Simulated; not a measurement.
# What PBE and HSE06 cost for Hf27C5NH5O54

The system is a slab of composition Hf27C5NH5O54. A run at the HSE06-D3(BJ) level (92 atoms, 1×1×1 k mesh) needed 22 s, on one NVIDIA H100 GPU and 4 threads of an AMD EPYC 7R13 (Zen 3).

Cell: 92 atoms, edges of 10.776, 10.776 and 22.832 Å, angles of 90°, 90° and 60°. Single points, run with an electronic-structure code. Settings: a 1×1×1 k mesh; no spin polarisation. Each one ran with one NVIDIA H100 GPU and 4 threads of an AMD EPYC 7R13 (Zen 3).

| Method | Basis | Gap (eV) | Largest force (eV/Å) | Wall time | Notes |
| --- | --- | --- | --- | --- | --- |
| PBE | PAW, 420 eV | 3.28 | 0.696 | 2.5 s | also forces |
| r²SCAN | PAW, 500 eV | 3.73 | 0.809 | 5.4 s | also forces |
| HSE06-D3(BJ) | PAW, 420 eV | 4.81 | – | 22 s |  |

No ratio to PBE is drawn for r²SCAN or HSE06-D3(BJ), since the runs differ in settings. The gap is 1.53 eV wider with HSE06-D3(BJ) than with PBE. The forces show that the atoms are well away from equilibrium.

Each time is the wall time of a single run on a shared host, where other jobs can slow it. Other jobs may have used the GPU too. The program was a development build of December 2026, and later builds may differ in speed. Gaps lie between the cell's highest filled and lowest empty level on the k mesh. The results hold for the settings shown, and need not be converged.
